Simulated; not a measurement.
# How long does CCSD(T) take for CH3Cl2Si?

CH3Cl2Si has 7 atoms, and is taken here with a charge of +1 and with spin multiplicity 1. A run at the CCSD(T)/def2-SVP level (83 basis functions) finished in 3.6 s, on 1 thread of an Intel Xeon Platinum 8375C (Ice Lake).

Neighbour distances include: Si–Cl 2.00 to 2.28 Å, C–Cl 1.91 Å, Si–C 1.84 Å, Si–H 1.47 Å. Single points, computed with an electronic-structure code. Settings: def2-SVP (83 functions). Each run used 1 thread of an Intel Xeon Platinum 8375C (Ice Lake).

| Method | Energy (hartree) | Correlation energy (hartree) | Wall time | Notes |
| --- | --- | --- | --- | --- |
| BLYP | −1249.09324 | – | 2.1 s |  |
| PBE | −1248.54821 | – | 1.4 s |  |
| r²SCAN | −1249.01931 | – | 3.6 s |  |
| HF | −1246.88661 | – | 0.79 s |  |
| B3LYP | −1249.17182 | – | 2.1 s |  |
| CAM-B3LYP | −1249.12591 | – | 2.6 s |  |
| ωB97M-V | −1249.04544 | – | 9.9 s |  |
| B2PLYP | −1248.65898 | – | 2.9 s | 16 frozen orbitals |
| MP2 | −1247.37481 | −0.48820 | 1.0 s | 16 frozen orbitals |
| RPA@PBE | −1247.67148 | −0.82291 | 2.4 s | 16 frozen orbitals |
| CCSD(T) | −1247.43722 | −0.55061 | 3.6 s | 16 frozen orbitals |

On like hardware and at like settings, B2PLYP took about 2.1 times as long as PBE, MP2 about 0.73 times and RPA@PBE about 1.7 times. A ratio under one can come from fewer iterations or a quieter host. No ratio to PBE is drawn for CCSD(T), since the runs differ in settings. MP2 gives 89 % of the correlation energy of CCSD(T).

The CCSD(T) run was launched with `dft run in.yaml --threads 1 --pin off --max-ram 3480MiB --events-out events.jsonl --progress --plain --runs-dir runs`.

Times are wall-clock times, each measured once on a host shared with other jobs, which makes it rough. The times of the program are those of a development build of December 2026. Unless noted, its times include a search for a lower state from other starts. Results belong to these settings; their convergence is not shown here.
